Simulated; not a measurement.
# The cost of calculations on CHAlF2Si

CHAlF2Si (SMILES [F][Al-]1([F])[CH]=[Si+]1) has 6 atoms, and is taken here as neutral and with spin multiplicity 3, which need not be its ground state. A run at the r²SCAN-D4/def2-SVP level (83 basis functions) finished in 7.8 s, on 1 thread of an Arm Neoverse V2.

Neighbour distances include: Al–Si 2.45 Å, Al–F 1.66 Å, Si–C 1.86 Å, Al–C 2.02 Å. Single points, run with an electronic-structure code. Settings: unrestricted. Each one ran with 1 thread of an Arm Neoverse V2.

| Method | Basis | Energy (hartree) | Wall time | Notes |
| --- | --- | --- | --- | --- |
| r²SCAN-D4 | def2-SVP (83 functions) | −769.81519 | 7.8 s | no search from other starts |
| HF | STO-3G (34 functions) | −758.60273 | 0.70 s |  |

No cost ratio is given, since the runs differ in settings.

The r²SCAN-D4/def2-SVP run was launched with `dft run input.yaml --threads 1 --pin off --max-ram 2610MiB --events-out events.jsonl --progress --plain --runs-dir runs`.

Each time is the wall time of a single run on a shared host, where other jobs can slow it. The times of the program are those of a development build of December 2026. Unless noted, its times include a search for a lower state from other starts. Results belong to these settings; their convergence is not shown here.
